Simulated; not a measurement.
# How long does HSE06 take for RbHO?

The system is a crystal of composition RbHO. A run at the HSE06 level (6 atoms, 4×4×4 k mesh) needed 35 s, on 4 threads of an Intel Xeon 6975P-C (Granite Rapids). Every run below took under a minute.

Cell: 6 atoms, space group Cmc2_1, edges of 4.119, 4.220 and 5.796 Å, angles of 90°, 110.8° and 90°, 15.70 Å³ per atom. Single points with forces, stress and bands on a path, computed with an electronic-structure code. Settings: no spin polarisation. Hardware for each run: 4 threads of an Intel Xeon 6975P-C (Granite Rapids).

| Method | Basis | k mesh | Gap (eV) | Pressure (GPa) | Largest force (eV/Å) | Wall time |
| --- | --- | --- | --- | --- | --- | --- |
| PBE | PAW, 420 eV | 6×6×6 | 3.71 | 2.0 | 0.455 | 3.5 s |
| r²SCAN | PAW, 500 eV | 6×6×6 | 4.33 | 0.0 | 0.003 | 5.7 s |
| HF | PAW, 420 eV | 4×4×4 | 13.58 | 1.3 | 1.629 | 52 s |
| HSE06 | PAW, 420 eV | 4×4×4 | 5.32 | 0.5 | 0.178 | 35 s |
| PBE0 | PAW, 420 eV | 4×4×4 | 6.06 | 0.4 | 0.176 | 37 s |

On like hardware and at like settings, PBE0 took about 0.71 times as long as HF. A ratio under one can come from fewer iterations or a quieter host.

Starting cell: 6 atoms, edges of 4.220, 4.259 and 5.959 Å, angles of 90°, 110.5° and 90°, 16.72 Å³ per atom. Relaxations of cell and atoms, computed with an electronic-structure code. Settings: a 6×6×4 k mesh; no spin polarisation. Each one ran with 4 threads of an Intel Xeon 6975P-C (Granite Rapids).

| Method | Basis | Relaxed volume (Å³/atom) | Gap (eV) | Wall time |
| --- | --- | --- | --- | --- |
| PBEsol | PAW, 420 eV | 15.12 | 3.65 | 16 s |
| r²SCAN | PAW, 500 eV | 15.70 | 4.33 | 29 s |

No cost ratio is given, since the runs differ in settings.

The HSE06 run was launched with `dft run input.yaml --threads 4 --pin off --max-ram 5529MiB --backend cpu --events-out ev --progress --plain --runs-dir out`.

Each time is the wall time of a single run on a host shared with other jobs, which makes it rough. The program was a development build of December 2026, and later builds may differ in speed. Gaps are read on the k mesh, which can miss the band edges. The results hold for the settings shown, and need not be converged.
